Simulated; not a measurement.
# C2H7BGeO: results and run times by method

C2H7BGeO has 12 atoms, and is taken here as neutral and with spin multiplicity 1. A run at the CCSD(T)/def2-TZVPP level (270 basis functions) needed 4.5 min, on 4 threads of an Arm Neoverse V2.

Neighbour distances include: Ge–O 1.99 Å, Ge–C 2.42 Å, B–Ge 2.09 Å, C–O 1.27 Å. Single points, run with an electronic-structure code. Each run used 4 threads of an Arm Neoverse V2.

| Method | Basis | Energy (hartree) | Correlation energy (hartree) | HOMO–LUMO gap (eV) | Dipole (D) | Wall time | Notes |
| --- | --- | --- | --- | --- | --- | --- | --- |
| PBE-D4 | def2-TZVPP (270 functions) | −2257.01231 | – | 3.73 | 1.50 | 2.6 s | also forces |
| r²SCAN-D4 | def2-TZVPP (270 functions) | −2257.44060 | – | 4.18 | 1.53 | 5.5 s | also forces |
| B3LYP-D4 | def2-TZVPP (270 functions) | −2257.62210 | – | 5.47 | 1.46 | 4.8 s | also forces |
| PBE0-D4 | def2-TZVPP (270 functions) | −2257.08083 | – | 5.91 | – | 3.2 s |  |
| ωB97X-V | def2-TZVPP (270 functions) | −2257.30704 | – | 10.52 | – | 8.5 s |  |
| B2PLYP | def2-TZVPP (270 functions) | −2257.02797 | – | – | – | 6.5 s | 13 frozen orbitals |
| MP2 | def2-QZVPP (527 functions) | −2256.05854 | −1.24218 | – | – | 29 s | 13 frozen orbitals |
| CCSD(T) | def2-TZVPP (270 functions) | −2255.77651 | −1.01014 | – | – | 4.5 min | 13 frozen orbitals |

With matching settings and hardware, r²SCAN-D4/def2-TZVPP took about 2.1 times as long as PBE-D4/def2-TZVPP, and B3LYP-D4/def2-TZVPP about 1.8 times. No ratio to PBE-D4/def2-TZVPP is drawn for the other higher levels, since the runs differ in settings.

The CCSD(T)/def2-TZVPP run was launched with `dft run in.yaml --threads 4 --pin off --events-out ev --progress --plain --max-ram 10444MiB`.

Each time is the wall time of a single run on a shared host, where other jobs can slow it. The program was a development build of December 2026, and later builds may differ in speed. Unless noted, its times include a search for a lower state from other starts. The results hold for the settings shown, and need not be converged.
